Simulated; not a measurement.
# What r²SCAN and CCSD(T) cost for C4H8O2Si

C4H8O2Si (SMILES O=C1CCC[SiH2]O1) has 15 atoms, and is taken here as neutral and with spin multiplicity 1. A run at the CCSD(T)/def2-SVP level (142 basis functions) finished in 28 s, on 4 threads of an Arm Neoverse V1. Every run below took under a minute.

Neighbour distances include: Si–O 1.70 Å, Si–C 1.88 Å, C–O 1.20 to 1.36 Å, C–C 1.52 to 1.54 Å. Single points, run with an electronic-structure code. Each run used 4 threads of an Arm Neoverse V1.
- MP2 (def2-TZVPP, 340 functions; 11 frozen orbitals): 9.6 s; energy −596.23000 hartree, correlation energy −1.24234 hartree
- CCSD(T) (def2-SVP, 142 functions; 11 frozen orbitals): 28 s; energy −595.61842 hartree, correlation energy −1.09211 hartree

No ratio is drawn from the two times, since the runs differ in settings.

Another geometry was used too. Neighbour distances include: Si–O 1.64 Å, Si–C 1.90 Å, C–O 1.20 to 1.33 Å, C–C 1.51 to 1.53 Å. Single point, computed with an electronic-structure code. Settings: def2-SVP (142 functions); no search from other starts. r²SCAN-D4 took 2.0 s on 4 threads of an Arm Neoverse V1. Result: energy −596.72037 hartree.

The CCSD(T)/def2-SVP run was launched with `dft run input.yaml --threads 4 --pin off --max-ram 7830MiB --events-out events.jsonl --progress --plain --runs-dir runs`.

Each time is the wall time of a single run on a host shared with other jobs, which makes it rough. The program was a development build of December 2026, and later builds may differ in speed. Unless noted, its times include a search for a lower state from other starts. The results hold for the settings shown, and need not be converged.
